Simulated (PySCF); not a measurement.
# C5H14PSi at 2 levels of theory: results, times and hardware

C5H14PSi (SMILES CCC(C)(C)[P-][SiH3]) has 21 atoms, and is taken here with a charge of −1 and with spin multiplicity 1. An NMR calculation at the PBE0/pcSseg-1 level (203 basis functions) finished in 34 s in PySCF, on 1 thread of an Arm Neoverse V1.

Neighbour distances include: Si–P 2.18 Å, C–P 1.93 Å, C–C 1.52 to 1.54 Å, Si–H 1.51 to 1.53 Å. NMR calculations, computed with PySCF 2.14.0 (with in-house routines). Settings: pcSseg-1 (203 functions); density fitting. Each one ran with 1 thread of an Arm Neoverse V1.
- PBE0 (continuum solvent, benzene): 34 s; mean C shielding 152.4 ppm, mean H shielding 29.41 ppm, HOMO–LUMO gap 5.10 eV
- WP04: 34 s; mean C shielding 138.6 ppm, mean H shielding 29.94 ppm, HOMO–LUMO gap 4.22 eV

No cost ratio is given, since the runs differ in settings.

Times are wall-clock times, each measured once on a host shared with other jobs, which makes it rough. Results belong to these settings; their convergence is not shown here.
